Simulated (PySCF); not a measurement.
# Si2H5OCl at 8 levels of theory: results, times and hardware

Si2H5OCl (SMILES O[SiH]([SiH3])Cl) has 9 atoms, and is taken here as neutral and with spin multiplicity 3, which need not be its ground state. A run at the CCSD(T)/cc-pVDZ level (93 basis functions) finished in 1.8 min in PySCF, on 1 thread of an Intel Xeon 6975P-C (Granite Rapids).

Neighbour distances include: Si–Cl 2.07 Å, Si–Si 2.34 Å, Si–O 1.64 Å, Si–H 1.49 Å. Single points, run with PySCF 2.14.0. Settings: cc-pVDZ (93 functions); unrestricted. Each one ran with 1 thread of an Intel Xeon 6975P-C (Granite Rapids).

| Method | Energy (hartree) | Correlation energy (hartree) | Dipole (D) | Wall time | Notes |
| --- | --- | --- | --- | --- | --- |
| PBE | −1116.70529 | – | 0.95 | 35 s |  |
| revPBE | −1117.04982 | – | 0.96 | 39 s |  |
| TPSS | −1117.36058 | – | 1.01 | 71 s |  |
| r²SCAN | −1117.15770 | – | 1.03 | 71 s |  |
| B3LYP | −1117.32420 | – | 0.93 | 48 s |  |
| BHLYP | −1117.22054 | – | 1.00 | 60 s |  |
| PBE0 | −1116.79637 | – | 0.96 | 47 s |  |
| CCSD(T) | −1115.57453 | −0.58472 | – | 1.8 min | 16 frozen orbitals |

At the same numerical settings on the same kind of machine, r²SCAN took about 2.0 times as long as PBE, PBE0 about 1.3 times and CCSD(T) about 3.1 times.

The CCSD(T) run was launched with `OMP_NUM_THREADS=1 python job.py`.

Times are wall-clock times, each measured once on a shared host, where other jobs can slow it. Results belong to these settings; their convergence is not shown here.
